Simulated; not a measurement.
CH7GeNSi2: results and run times by method

CH7GeNSi2 (SMILES N#C[SiH2][GeH2][SiH3]) has 12 atoms, and is taken here as neutral and with spin multiplicity 1. A run at the CCSD(T)/def2-SVP level (131 basis functions) finished in 38 s, on 2 threads of an Intel Xeon at 2.5 GHz (Skylake/Cascade Lake).

Neighbour distances include: Ge–Si 2.38 Å, Si–C 1.86 Å, C–N 1.17 Å, Ge–H 1.54 Å. Single points, run with an electronic-structure code. Each run used 2 threads of an Intel Xeon at 2.5 GHz (Skylake/Cascade Lake).

Method   Basis                       Energy (hartree)  Correlation energy (hartree)  Wall time  Notes
MP2      def2-TZVPP (292 functions)  −2750.53352       −0.84858                      25 s       21 frozen orbitals
CCSD(T)  def2-SVP (131 functions)    −2749.89585       −0.79156                      38 s       21 frozen orbitals

No cost ratio is given, since the runs differ in settings.

Another geometry was used too. Neighbour distances include: Ge–Si 2.35 Å, Si–C 1.87 Å, C–N 1.15 Å, Ge–H 1.52 Å. Single point, computed with an electronic-structure code. Settings: def2-SVP (131 functions); no search from other starts. r²SCAN-D4 took 4.5 s on 2 threads of an Intel Xeon at 2.5 GHz (Skylake/Cascade Lake). Result: energy −2752.40847 hartree, HOMO–LUMO gap 6.36 eV.

The CCSD(T)/def2-SVP run was launched with:
    dft run input.yaml --threads 2 --pin off --max-ram 5220MiB --events-out events.jsonl --progress --plain --runs-dir runs

Times are wall-clock times, each measured once on a shared host, where other jobs can slow it. The program was a development build of December 2026, and later builds may differ in speed. Unless noted, its times include a search for a lower state from other starts. Results belong to these settings; their convergence is not shown here.
